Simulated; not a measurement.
# C5H5BrN2: results and run times by method

C5H5BrN2 (SMILES C=Cc1c[nH]nc1Br) has 13 atoms, and is taken here as neutral and with spin multiplicity 1. A run at the CCSD(T)/def2-SVP level (155 basis functions) finished in 4.5 min, on 2 threads of an AMD EPYC (Zen 3).

Neighbour distances include: C–Br 1.88 Å, N–N 1.34 Å, C–N 1.32 to 1.36 Å, C–C 1.34 to 1.46 Å. Single points, computed with an electronic-structure code. Hardware for each run: 2 threads of an AMD EPYC (Zen 3).
- MP2 (def2-TZVPP, 335 functions; 16 frozen orbitals): 74 s; energy −2875.09177 hartree, correlation energy −1.47395 hartree
- CCSD(T) (def2-SVP, 155 functions; 16 frozen orbitals): 4.5 min; energy −2874.26201 hartree, correlation energy −1.29766 hartree

No ratio is drawn from the two times, since the runs differ in settings.

Another geometry was used too. Neighbour distances include: C–Br 1.87 Å, N–N 1.33 Å, C–N 1.32 to 1.35 Å, C–C 1.33 to 1.44 Å. Single point, computed with an electronic-structure code. Settings: def2-SVP (155 functions); no search from other starts. r²SCAN-D4 took 8.4 s on 2 threads of an AMD EPYC (Zen 3). Result: energy −2876.44458 hartree, HOMO–LUMO gap 4.33 eV.

The CCSD(T)/def2-SVP run was launched with `dft run input.yaml --threads 2 --pin off --max-ram 5220MiB --events-out events.jsonl --progress --plain --runs-dir runs`.

Times are wall-clock times, each measured once on a host shared with other jobs, which makes it rough. The program was a development build of December 2026, and later builds may differ in speed. Unless noted, its times include a search for a lower state from other starts. Results belong to these settings; their convergence is not shown here.
